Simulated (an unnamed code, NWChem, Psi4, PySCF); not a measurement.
# Timings for HI: PBE, CCSD(T) and more

HI (SMILES I) has 2 atoms, and is taken here as neutral and with spin multiplicity 3, which need not be its ground state. A run at the CCSD(T)/def2-TZVPPD level (76 basis functions) took 12 s in the unnamed code, on 1 thread of an Arm Neoverse V1.

Neighbour distances: I–H 1.61 Å. Single points, run with the unnamed code. Settings: unrestricted. Hardware for each run: 1 thread of an Arm Neoverse V1.

| Method | Basis | Energy (hartree) | Correlation energy (hartree) | Wall time | Notes |
| --- | --- | --- | --- | --- | --- |
| BLYP | def2-TZVPPD (76 functions) | −298.06979 | – | 7.2 s | core potential |
| PBE | def2-TZVPPD (76 functions) | −298.11087 | – | 6.0 s | core potential |
| r²SCAN | def2-TZVPPD (76 functions) | −298.24086 | – | 13 s | core potential |
| HF | def2-TZVPPD (76 functions) | −297.07391 | – | 2.0 s | core potential |
| B3LYP | def2-TZVPPD (76 functions) | −298.22262 | – | 8.1 s | core potential |
| HSE06 | def2-TZVPPD (76 functions) | −298.13495 | – | 7.8 s | core potential |
| PBE0 | def2-TZVPPD (76 functions) | −298.13652 | – | 6.0 s | core potential |
| B2PLYP | def2-TZVPPD (76 functions) | −297.95296 | – | 7.5 s | 4 frozen orbitals; core potential |
| MP2 | def2-TZVPPD (76 functions) | −297.56135 | −0.48744 | 2.5 s | 4 frozen orbitals; core potential |
| RPA@PBE | def2-TZVPPD (76 functions) | −297.70014 | −0.63882 | 9.0 s | 4 frozen orbitals; core potential |
| CCSD(T) | def2-TZVPPD (76 functions) | −297.55187 | −0.47796 | 12 s | 4 frozen orbitals; core potential |
| CCSDT | STO-3G (28 functions) | −6850.98824 | 0.00000 | 1.1 s | 18 frozen orbitals |
| CCSDT(Q) | STO-3G (28 functions) | −6850.98824 | 0.00000 | 0.48 s | 18 frozen orbitals |
| CCSDTQ | STO-3G (28 functions) | −6850.98824 | 0.00000 | 1.5 s | 18 frozen orbitals |
| full CI | STO-3G (28 functions) | −6850.98824 | – | 0.28 s | 18 frozen orbitals |

No ratio to PBE/def2-TZVPPD is drawn for the higher levels, because of different settings or searches for a lower state. MP2/def2-TZVPPD gives 102 % of the correlation energy of CCSD(T)/def2-TZVPPD.

The geometry is the same as above. Single points, computed with Psi4 1.11. Settings: def2-TZVPPD (76 functions); unrestricted; core potential.

| Method | Energy (hartree) | Correlation energy (hartree) | Dipole (D) | Hardware | Notes |
| --- | --- | --- | --- | --- | --- |
| PBE | −298.11087 | – | 0.48 | 1 thread, Intel Xeon 6975P-C (Granite Rapids) | also forces |
| r²SCAN | −298.24063 | – | 0.52 | 1 thread, Intel Xeon 6975P-C (Granite Rapids) | also forces |
| HF | −297.07391 | – | 0.63 | 1 thread, Intel Xeon Platinum 8375C (Ice Lake) |  |
| ωB97M-V | −298.09607 | – | 0.79 | 1 thread, Intel Xeon 6975P-C (Granite Rapids) |  |
| B2PLYP | −297.95297 | – | – | 1 thread, Intel Xeon 6975P-C (Granite Rapids) | 4 frozen orbitals |
| MP2 | −297.56135 | −0.48744 | – | 1 thread, Intel Xeon Platinum 8375C (Ice Lake) | 4 frozen orbitals |
| MP3 | −297.53465 | −0.46074 | – | 1 thread, Intel Xeon 6975P-C (Granite Rapids) | 4 frozen orbitals |
| CCSD(T) | −297.55187 | −0.47796 | – | 1 thread, Intel Xeon Platinum 8259CL (Cascade Lake) | 4 frozen orbitals |

MP2 gives 102 % of the correlation energy of CCSD(T).

The geometry is the same as above. Single points, computed with NWChem 7.3.0. Settings: def2-TZVPPD (76 functions); unrestricted; core potential.

| Method | Energy (hartree) | Correlation energy (hartree) | Dipole (D) | Hardware | Notes |
| --- | --- | --- | --- | --- | --- |
| PBE | −298.11087 | – | 0.49 | 1 thread, Intel Xeon at 2.6 GHz (Ice Lake) |  |
| r²SCAN | −298.24086 | – | 0.52 | 1 thread, Intel Xeon at 2.6 GHz (Ice Lake) |  |
| HF | −297.07391 | – | 0.63 | 1 thread, AMD EPYC 9R14 (Zen 4) |  |
| B3LYP | −298.22262 | – | 0.57 | 1 thread, Intel Xeon at 2.6 GHz (Ice Lake) |  |
| B2PLYP | −297.95296 | – | – | 1 thread, Intel Xeon at 2.6 GHz (Ice Lake) | 4 frozen orbitals |
| MP2 | −297.56135 | −0.48744 | – | 1 thread, AMD EPYC 9R14 (Zen 4) | 4 frozen orbitals |
| MP3 | −297.53469 | −0.46078 | – | 1 thread, Intel Xeon at 2.6 GHz (Ice Lake) | 4 frozen orbitals |
| CCSD(T) | −297.55187 | −0.47796 | – | 1 thread, AMD EPYC 7571 | 4 frozen orbitals |

MP2 gives 102 % of the correlation energy of CCSD(T).

The geometry is the same as above. Single points, computed with PySCF 2.14.0. Settings: def2-TZVPPD (76 functions); unrestricted; core potential. Each one ran with 1 thread of an Arm Neoverse V2.

| Method | Energy (hartree) | Correlation energy (hartree) | Dipole (D) | Notes |
| --- | --- | --- | --- | --- |
| PBE | −298.11087 | – | 0.48 |  |
| r²SCAN | −298.24087 | – | 0.52 |  |
| B3LYP | −298.22262 | – | 0.57 |  |
| B2PLYP | −297.95296 | – | – | 4 frozen orbitals |
| CCSD(T) | −297.55187 | −0.47796 | – | 4 frozen orbitals |

The CCSD(T)/def2-TZVPPD (unnamed code) run was launched with `dft run job.yaml --threads 1 --pin off --max-ram 3480MiB --events-out events.jsonl --progress --plain --runs-dir runs`.

Each time is the wall time of a single run on a host shared with other jobs, which makes it rough. The unnamed code was a development build of December 2026, and later builds may differ in speed. Unless noted, its times include a search for a lower state from other starts. The results hold for the settings shown, and need not be converged.
